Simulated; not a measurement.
# How long does CCSD(T) take for SiNH3OF?

SiNH3OF (SMILES [NH2+]=[Si](O)F) has 7 atoms, and is taken here with a charge of +1 and with spin multiplicity 1. A run at the CCSD(T)/def2-TZVP level (148 basis functions) needed 20 s, on 1 thread of an Intel Xeon Platinum 8375C (Ice Lake). Every run below took under a minute.

Neighbour distances include: Si–F 1.56 Å, Si–O 1.57 Å, Si–N 1.63 Å, O–H 0.97 Å. Single points, run with an electronic-structure code. Each run used 1 thread of an Intel Xeon Platinum 8375C (Ice Lake).
- PBE0 (def2-TZVPD, 187 functions; also forces): 4.8 s; energy −520.71936 hartree, HOMO–LUMO gap 8.09 eV
- CCSD(T) (def2-TZVP, 148 functions; 8 frozen orbitals): 20 s; energy −520.24811 hartree, correlation energy −0.82191 hartree

No ratio is drawn from the two times, since the runs differ in settings.

Another geometry was used too. Neighbour distances include: Si–F 1.55 Å, Si–O 1.55 Å, Si–N 1.66 Å, O–H 0.96 Å. Single point, run with an electronic-structure code. Settings: def2-SVP (75 functions); no search from other starts. r²SCAN-D4 took 1.1 s on 1 thread of an Intel Xeon Platinum 8375C (Ice Lake). Result: energy −520.54150 hartree.

The CCSD(T)/def2-TZVP run was launched with `dft run input.yaml --threads 1 --pin off --max-ram 2610MiB --events-out events.jsonl --progress --plain --runs-dir runs`.

Times are wall-clock times, each measured once on a host shared with other jobs, which makes it rough. The program was a development build of December 2026, and later builds may differ in speed. Unless noted, its times include a search for a lower state from other starts. The results hold for the settings shown, and need not be converged.
